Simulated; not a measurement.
# The cost of calculations on GeSi

The system is a periodic cell of composition GeSi. A run at the HSE06 level (64 atoms, 1×1×1 k mesh) needed 6.1 min, on 7 threads of an Arm Neoverse V2. Every run below took under ten minutes.

Cell: 64 atoms, space group F-43m, edges of 11.079 Å, angles of 90°, 21.25 Å³ per atom. Single points with forces, populations and analysis of states, computed with an electronic-structure code. Settings: no spin polarisation.
- PBEsol (plane waves to 420 eV with PAW; 1×1×1 shifted mesh; symmetry off; also stress): 9.7 s on one NVIDIA GB300 GPU and 8 threads of an Arm Neoverse V2; gap 1.12 eV, largest force 0.025 eV/Å
- r²SCAN (plane waves to 500 eV with PAW; 1×1×1 shifted mesh; symmetry off): 12 s on one NVIDIA GB300 GPU and 8 threads of an Arm Neoverse V2; gap 1.47 eV, largest force 0.022 eV/Å
- HSE06 (plane waves to 420 eV with PAW; 1×1×1 mesh): 6.1 min on 7 threads of an Arm Neoverse V2; gap 1.20 eV, largest force 0.000 eV/Å
- HSE06 (plane waves to 420 eV with PAW; 1×1×1 shifted mesh; symmetry off): 43 s on one NVIDIA GB300 GPU and 8 threads of an Arm Neoverse V2; gap 1.83 eV, largest force 0.035 eV/Å

No ratio to PBEsol is drawn for r²SCAN, HSE06 (CPU) or HSE06 (GPU), since the runs differ in hardware or settings. The gap is 0.71 eV wider with HSE06 (GPU) than with PBEsol.

The HSE06 (CPU) run was launched with `dft run in.yaml --threads 7 --pin off --max-ram 13300MiB --runs-dir r --events-out ev --progress --plain`.

Each time is the wall time of a single run on a shared host, where other jobs can slow it. Other jobs may have used the GPU too. The program was a development build of December 2026, and later builds may differ in speed. Gaps are read on the k mesh, which can miss the band edges. The results hold for the settings shown, and need not be converged.
